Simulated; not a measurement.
# How long does HSE06 take for MgAl47N48?

The system is a supercell of composition MgAl47N48. A run at the HSE06 level (96 atoms, 1×1×1 shifted k mesh) took 1.7 min, on one NVIDIA H100 GPU and 4 threads of an AMD EPYC 7R13 (Zen 3), building on an earlier run. Every run below took under five minutes.

Cell: 96 atoms, edges of 10.842, 10.842 and 10.035 Å, angles of 90°, 90° and 120°, 10.64 Å³ per atom. Single points with forces, computed with an electronic-structure code. Settings: spin-polarised; total moment held. Hardware for each run: one NVIDIA H100 GPU and 4 threads of an AMD EPYC 7R13 (Zen 3).

| Method | Basis | k mesh | Gap (eV) | Largest force (eV/Å) | Net moment (μB) | Wall time | Notes |
| --- | --- | --- | --- | --- | --- | --- | --- |
| PBE | PAW (an earlier set), 420 eV | 2×2×2 shifted | 0.08 | 0.047 | 1.00 | 45 s | started from an earlier run; also populations, field gradients and analysis of states |
| r²SCAN | PAW (an earlier set), 500 eV | 1×1×1 shifted | 0.16 | 0.235 | 1.00 | 25 s |  |
| HSE06 | PAW (an earlier set), 420 eV | 1×1×1 shifted | 0.73 | 0.788 | 1.00 | 1.7 min | started from an earlier run; also populations, field gradients and analysis of states |

No ratio to PBE is drawn for r²SCAN or HSE06, since the runs differ in settings.

Each time is the wall time of a single run on a host shared with other jobs, which makes it rough. Other jobs may have used the GPU too. The times of the program are those of a development build of December 2026. With spin, its times can include a search for a lower state. Gaps lie between the cell's highest filled and lowest empty level on the k mesh. Results belong to these settings; their convergence is not shown here.
